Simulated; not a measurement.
# What HF and r²SCAN cost for MgSi2H4ClF

MgSi2H4ClF has 9 atoms, and is taken here as neutral and with spin multiplicity 1. A run at the r²SCAN-D4/def2-SVP level (106 basis functions) finished in 1.8 s, on 2 threads of an Intel Xeon at 2.7 GHz. Every run below took under ten seconds.

Neighbour distances include: Si–Cl 2.39 Å, Mg–Cl 2.39 Å, Si–Si 2.33 Å, Mg–Si 2.51 Å. Single points, computed with an electronic-structure code. Each run used 2 threads of an Intel Xeon at 2.7 GHz.
- r²SCAN-D4 (def2-SVP, 106 functions; no search from other starts): 1.8 s; energy −1340.95544 hartree
- HF (STO-3G, 45 functions): 0.27 s; energy −1323.34189 hartree

No ratio is drawn from the two times, since the runs differ in settings.

The r²SCAN-D4/def2-SVP run was launched with `dft run input.yaml --threads 2 --pin off --max-ram 4350MiB --events-out events.jsonl --progress --plain --runs-dir runs`.

Times are wall-clock times, each measured once on a host shared with other jobs, which makes it rough. The times of the program are those of a development build of December 2026. Unless noted, its times include a search for a lower state from other starts. Results belong to these settings; their convergence is not shown here.
